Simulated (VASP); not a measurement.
# NaCa3 at 3 levels of theory: results, times and hardware

The system is a crystal of composition NaCa3. A run at the r²SCAN level (4 atoms, 5×5×5 k mesh) took 5.3 min in VASP, with 1 MPI rank on an AMD EPYC 7R43 (Zen 3). Every run below took under ten minutes.

Cell: 4 atoms, space group Fm-3m, edges of 6.134 Å, angles of 60°, 40.80 Å³ per atom. Single points, computed with VASP 6.6.1. Settings: no spin polarisation.

| Method | Basis | k mesh | Gap (eV) | Pressure (GPa) | Wall time | Hardware | Notes |
| --- | --- | --- | --- | --- | --- | --- | --- |
| LDA | PAW (Ca_sv, Na_pv), 500 eV | 4×4×4 | none | −1.3 | 64 s | 1 MPI rank, AMD EPYC (Zen 3) |  |
| PBEsol | PAW (Ca_sv, Na_pv), 520 eV | 5×5×5 | none | −0.4 | 2.3 min | 1 MPI rank, Intel Xeon Platinum 8259CL (Cascade Lake) | also fields on a grid |
| r²SCAN | PAW (Ca_sv, Na_pv), 520 eV | 5×5×5 | none | 0.6 | 5.3 min | 1 MPI rank, AMD EPYC 7R43 (Zen 3) |  |

No ratio to LDA is drawn for r²SCAN, since the runs differ in hardware and settings. The time of r²SCAN includes a first step with PBE, which took 46 s. A busy host probably lengthened the run of r²SCAN.

Each step of the r²SCAN run was launched with `mpirun -np 1 vasp_std > vasp.out`.

Each time is the wall time of a single run on a shared host, where other jobs can slow it. Results belong to these settings; their convergence is not shown here.
